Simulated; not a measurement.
# CHCl2SiSn: results and run times by method

CHCl2SiSn (SMILES Cl[CH]1[Sn]=[Si]1Cl) has 6 atoms, and is taken here as neutral and with spin multiplicity 2. A run at the r²SCAN-D4/def2-SVP level (99 basis functions) finished in 5.1 s, on 2 threads of an Arm Neoverse V2.

Neighbour distances include: Sn–Si 2.49 Å, Sn–C 2.36 Å, Si–Cl 2.01 Å, C–Cl 1.79 Å. Single points, computed with an electronic-structure code. Settings: unrestricted. Hardware for each run: 2 threads of an Arm Neoverse V2.
- r²SCAN-D4 (def2-SVP, 99 functions; no search from other starts; core potential): 5.1 s; energy −1462.44634 hartree
- HF (STO-3G, 60 functions): 4.5 s; energy −7195.99003 hartree

No cost ratio is given, since the runs differ in settings.

The r²SCAN-D4/def2-SVP run was launched with `dft run input.yaml --threads 2 --pin off --max-ram 4350MiB --events-out events.jsonl --progress --plain --runs-dir runs`.

Each time is the wall time of a single run on a host shared with other jobs, which makes it rough. The times of the program are those of a development build of December 2026. Unless noted, its times include a search for a lower state from other starts. The results hold for the settings shown, and need not be converged.
